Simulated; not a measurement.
# How long does HSE06 take for Si48H17Br?

The system is a slab of composition Si48H17Br. A run at the HSE06-D3(BJ) level (66 atoms, 1×1×1 k mesh) finished in 5.7 s, on one NVIDIA H100 GPU and 4 threads of an AMD EPYC 7R13 (Zen 3). Every run below took under ten seconds.

Cell: 66 atoms, edges of 10.862, 10.862 and 23.428 Å, angles of 90°. Single points, run with an electronic-structure code. Settings: a 1×1×1 k mesh; no spin polarisation. Hardware for each run: one NVIDIA H100 GPU and 4 threads of an AMD EPYC 7R13 (Zen 3).

| Method | Basis | Gap (eV) | Largest force (eV/Å) | Wall time | Notes |
| --- | --- | --- | --- | --- | --- |
| LDA | PAW, 420 eV | 0.44 | 0.361 | 2.8 s | also forces |
| PBE | PAW, 420 eV | 0.49 | 0.369 | 1.5 s | also forces |
| r²SCAN | PAW, 500 eV | 0.63 | 0.482 | 4.0 s | also forces |
| HSE06-D3(BJ) | PAW, 420 eV | 1.00 | – | 5.7 s |  |

No ratio to PBE is drawn for r²SCAN or HSE06-D3(BJ), since the runs differ in settings. From PBE to HSE06-D3(BJ) the gap goes from 0.49 to 1.00 eV.

Times are wall-clock times, each measured once on a host shared with other jobs, which makes it rough. Other jobs may have used the GPU too. The program was a development build of December 2026, and later builds may differ in speed. Gaps lie between the cell's highest filled and lowest empty level on the k mesh. Results belong to these settings; their convergence is not shown here.
